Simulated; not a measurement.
# CH5Al2Li at 6 levels of theory: results, times and hardware

CH5Al2Li has 9 atoms, and is taken here as neutral and with spin multiplicity 1. A run at the CCSD(T)/def2-TZVPP level (204 basis functions) needed 42 s, on 2 threads of an Arm Neoverse V2. Every run below took under a minute.

Neighbour distances include: Al–Al 2.58 Å, Al–C 1.84 to 1.95 Å, Li–Al 2.46 Å, Li–C 2.05 Å. Single points, computed with an electronic-structure code. Settings: def2-TZVPP (204 functions). Each one ran with 2 threads of an Arm Neoverse V2.

| Method | Energy (hartree) | Correlation energy (hartree) | HOMO–LUMO gap (eV) | Wall time | Notes |
| --- | --- | --- | --- | --- | --- |
| PBE-D4 | −533.15222 | – | – | 2.5 s |  |
| r²SCAN-D4 | −533.42594 | – | – | 5.5 s |  |
| B3LYP-D4 | −533.57774 | – | – | 3.6 s |  |
| PBE0-D4 | −533.21096 | – | 4.85 | 3.0 s |  |
| ωB97M-V | −533.43437 | – | – | 11 s |  |
| CCSD(T) | −532.52628 | −0.45741 | – | 42 s | 11 frozen orbitals |

With matching settings and hardware, r²SCAN-D4 took about 2.2 times as long as PBE-D4, ωB97M-V about 4.4 times and CCSD(T) about 17 times.

The CCSD(T) run was launched with `dft run in.yaml --threads 2 --pin off --events-out ev --progress --plain --max-ram 4352MiB`.

Times are wall-clock times, each measured once on a host shared with other jobs, which makes it rough. The program was a development build of December 2026, and later builds may differ in speed. Unless noted, its times include a search for a lower state from other starts. The results hold for the settings shown, and need not be converged.
